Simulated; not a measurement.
Timings for CClGe: PBE, CCSDT(Q) and more

CClGe has 3 atoms, and is taken here with a charge of +1 and with spin multiplicity 1. A run at the CCSDT(Q)/cc-pVDZ level (59 basis functions) finished in 23 s, on 1 thread of an Arm Neoverse V2. Every run below took under a minute.

Neighbour distances: Ge–Cl 2.13 Å, Ge–C 1.80 Å. Single points, run with an electronic-structure code. Settings: cc-pVDZ (59 functions). Each one ran with 1 thread of an Arm Neoverse V2.

Method    Energy (hartree)  Correlation energy (hartree)  Wall time  Notes
PBE       −2574.23243       –                             15 s       unrestricted
r²SCAN    −2574.71202       –                             17 s       unrestricted
HF        −2572.22860       –                             6.5 s      unrestricted
B3LYP     −2574.83203       –                             13 s       unrestricted
HSE06     −2574.30164       –                             14 s       unrestricted
PBE0      −2574.30957       –                             13 s       unrestricted
B2PLYP    −2574.17291       –                             14 s       20 frozen orbitals; unrestricted
MP2       −2572.49271       −0.30698                      3.6 s      20 frozen orbitals; no search from other starts; also forces
RPA@PBE   −2572.70534       −0.52368                      20 s       20 frozen orbitals; unrestricted
CCSD(T)   −2572.58493       −0.39921                      8.5 s      no frozen orbitals
CCSDT(Q)  −2572.55694       −0.37121                      23 s       20 frozen orbitals

On like hardware and at like settings, CCSDT(Q) took about 2.6 times as long as CCSD(T). ⟨S²⟩ of the unrestricted determinant reaches 1.01, against 0.00 for a pure spin state.

The CCSDT(Q) run was launched with:
    dft run in.yaml --threads 1 --pin off --events-out ev --progress --plain --max-ram 2393MiB

Each time is the wall time of a single run on a shared host, where other jobs can slow it. The times of the program are those of a development build of December 2026. Unless noted, its times include a search for a lower state from other starts. Results belong to these settings; their convergence is not shown here.
